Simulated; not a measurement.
# What PBE and r²SCAN cost for LuF

The system is a crystal of composition LuF. A run at the r²SCAN level (8 atoms, 8×6×4 k mesh) took 3.5 min, on 1 thread of an Intel Xeon at 2.5 GHz (Skylake/Cascade Lake). Every run below took under five minutes.

Cell: 8 atoms, space group Pmmn, edges of 3.666, 5.105 and 7.868 Å, angles of 90°, 18.41 Å³ per atom. Single points with forces and stress, run with an electronic-structure code. Settings: no spin polarisation. Each one ran with 1 thread of an Intel Xeon at 2.5 GHz (Skylake/Cascade Lake).

| Method | Basis | k mesh | Gap (eV) | Pressure (GPa) | Largest force (eV/Å) | Wall time |
| --- | --- | --- | --- | --- | --- | --- |
| PBE | PAW, 420 eV | 6×4×4 | none | 0.0 | 0.006 | 61 s |
| r²SCAN | PAW, 500 eV | 8×6×4 | none | −2.8 | 0.306 | 3.5 min |

No cost ratio is given, since the runs differ in settings.

The r²SCAN run was launched with `dft run input.yaml --threads 1 --pin off --max-ram 2560MiB --backend cpu --events-out ev --progress --plain --runs-dir out`.

Each time is the wall time of a single run on a shared host, where other jobs can slow it. The program was a development build of December 2026, and later builds may differ in speed. Results belong to these settings; their convergence is not shown here.
